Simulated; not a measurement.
# Timings for C4H6BFO2: HF and r²SCAN

C4H6BFO2 (SMILES FC1OC12CBOC2) has 14 atoms, and is taken here as neutral and with spin multiplicity 1. A run at the r²SCAN-D4/def2-SVP level (142 basis functions) finished in 2.0 s, on 4 threads of an Arm Neoverse V1.

Neighbour distances include: C–F 1.36 Å, C–O 1.37 to 1.42 Å, B–O 1.33 Å, C–C 1.46 to 1.53 Å. Single points, computed with an electronic-structure code. Each one ran with 4 threads of an Arm Neoverse V1.
- r²SCAN-D4 (def2-SVP, 142 functions; no search from other starts): 2.0 s; energy −430.62918 hartree
- HF (STO-3G, 46 functions): 0.20 s; energy −423.26241 hartree

No ratio is drawn from the two times, since the runs differ in settings.

The r²SCAN-D4/def2-SVP run was launched with `dft run input.yaml --threads 4 --pin off --max-ram 7830MiB --events-out events.jsonl --progress --plain --runs-dir runs`.

Times are wall-clock times, each measured once on a shared host, where other jobs can slow it. The times of the program are those of a development build of December 2026. Unless noted, its times include a search for a lower state from other starts. Results belong to these settings; their convergence is not shown here.
